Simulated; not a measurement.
The cost of calculations on C20H12ClN4Rh

C20H12ClN4Rh has 38 atoms, and is taken here with a charge of −1 and with spin multiplicity 2. A run at the B3LYP-D4/def2-TZVP level (893 basis functions) needed 14 s, on one NVIDIA H100 GPU and 2 threads of an AMD EPYC 7R13 (Zen 3), building on an earlier run. Every run below took under a minute.

Neighbour distances include: Rh–Cl 2.27 Å, Rh–N 2.03 Å, C–N 1.38 Å, C–C 1.37 to 1.44 Å. Single points, computed with an electronic-structure code. Settings: def2-TZVP (893 functions); unrestricted; no search from other starts; density fitting; core potential. Each one ran with one NVIDIA H100 GPU and 2 threads of an AMD EPYC 7R13 (Zen 3).

Method      Energy (hartree)  Wall time  Notes
PBE-D4      −1558.42804       13 s       started from an earlier run
revPBE-D4   −1559.63379       19 s       started from an earlier run
r²SCAN-D4   −1559.22009       17 s       started from an earlier run
B3LYP-D4    −1559.85840       14 s       started from an earlier run
PBE0-D4     −1558.44524       14 s
r²SCAN0-D4  −1559.01067       27 s       started from an earlier run

No ratio to PBE-D4 is drawn for the higher levels, because of different settings or a start from an earlier run. The highest filled level lies above zero in at least one run, where the extra charge is then held only by the finite basis.

The B3LYP-D4 run was launched with:
    dft run in.yaml --threads 2 --pin off --events-out ev --progress --plain --max-ram 22528MiB --backend cuda --devices 0, --max-vram 18GiB

Times are wall-clock times, each measured once on a host shared with other jobs, which makes it rough. Other jobs may have used the GPU too. The program was a development build of December 2026, and later builds may differ in speed. Results belong to these settings; their convergence is not shown here.
